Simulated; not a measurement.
# How long does PBE0 take for C4H10BrGa?

C4H10BrGa has 16 atoms, and is taken here with a charge of +1 and with spin multiplicity 2. A run at the PBE0-D4/def2-TZVP level (280 basis functions) took 16 s, on one NVIDIA H100 GPU and 2 threads of an AMD EPYC 7R13 (Zen 3). Every run below took under a minute.

Neighbour distances: Ga–Br 2.33 Å, Ga–C 1.97 Å, C–C 1.53 Å, C–H 1.10 to 1.11 Å. Single points, run with an electronic-structure code. Settings: def2-TZVP (280 functions); unrestricted; no search from other starts. Each one ran with one NVIDIA H100 GPU and 2 threads of an AMD EPYC 7R13 (Zen 3).

| Method | Energy (hartree) | Wall time | Notes |
| --- | --- | --- | --- |
| PBE-D4 | −4656.36169 | 16 s | started from an earlier run |
| B97M-V | −4656.41934 | 18 s | started from an earlier run |
| PBE0-D4 | −4656.50839 | 16 s |  |

No ratio to PBE-D4 is drawn for B97M-V or PBE0-D4, because of different settings or a start from an earlier run. A busy host probably lengthened the runs of PBE-D4, B97M-V and PBE0-D4.

The PBE0-D4 run was launched with `dft run in.yaml --threads 2 --pin off --events-out ev --progress --plain --max-ram 32768MiB --backend cuda --devices 0, --max-vram 18GiB`.

Times are wall-clock times, each measured once on a shared host, where other jobs can slow it. Other jobs may have used the GPU too. The times of the program are those of a development build of December 2026. Results belong to these settings; their convergence is not shown here.
